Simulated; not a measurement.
Timings for C2H6ClNSi: revPBE0 and LC-ωPBE

C2H6ClNSi has 11 atoms, and is taken here with a charge of +1 and with spin multiplicity 2. A run at the LC-ωPBE/def2-SVP level (108 basis functions) took 3.3 s, on 4 threads of an Arm Neoverse V2. Every run below took under ten seconds.

Neighbour distances include: C–Cl 1.78 Å, Si–N 1.73 Å, C–N 1.24 Å, C–C 1.49 Å. Single points, computed with an electronic-structure code. Settings: unrestricted. Each run used 4 threads of an Arm Neoverse V2.

Method          Basis                     Energy (hartree)  Wall time
LC-ωPBE         def2-SVP (108 functions)  −883.26548        3.3 s
revPBE0-D3(BJ)  cc-pVDZ (108 functions)   −883.76405        3.5 s

No cost ratio is given, since the runs differ in settings.

The LC-ωPBE/def2-SVP run was launched with:
    dft run in.yaml --threads 4 --pin off --events-out ev --progress --plain --max-ram 10444MiB

Each time is the wall time of a single run on a host shared with other jobs, which makes it rough. The program was a development build of December 2026, and later builds may differ in speed. Unless noted, its times include a search for a lower state from other starts. Results belong to these settings; their convergence is not shown here.
